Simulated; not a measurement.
# How long does r²SCAN take for B4N4H8?

B4N4H8 (SMILES BN1BNBN(N)B1) has 16 atoms, and is taken here as neutral and with spin multiplicity 1. A run at the r²SCAN-D4/def2-SVP level (152 basis functions) finished in 9.0 s, on 2 threads of an AMD EPYC (Zen 3). Every run below took under ten seconds.

Neighbour distances: N–N 1.43 Å, B–N 1.41 to 1.44 Å, N–H 1.01 to 1.02 Å, B–H 1.17 Å. Single points, run with an electronic-structure code. Hardware for each run: 2 threads of an AMD EPYC (Zen 3).

| Method | Basis | Energy (hartree) | HOMO–LUMO gap (eV) | Wall time | Notes |
| --- | --- | --- | --- | --- | --- |
| r²SCAN-D4 | def2-SVP (152 functions) | −322.99654 | 3.73 | 9.0 s | no search from other starts |
| HF | STO-3G (48 functions) | −317.41700 | – | 1.4 s |  |

No ratio is drawn from the two times, since the runs differ in settings.

The r²SCAN-D4/def2-SVP run was launched with `dft run input.yaml --threads 2 --pin off --max-ram 5220MiB --events-out events.jsonl --progress --plain --runs-dir runs`.

Times are wall-clock times, each measured once on a shared host, where other jobs can slow it. The times of the program are those of a development build of December 2026. Unless noted, its times include a search for a lower state from other starts. The results hold for the settings shown, and need not be converged.
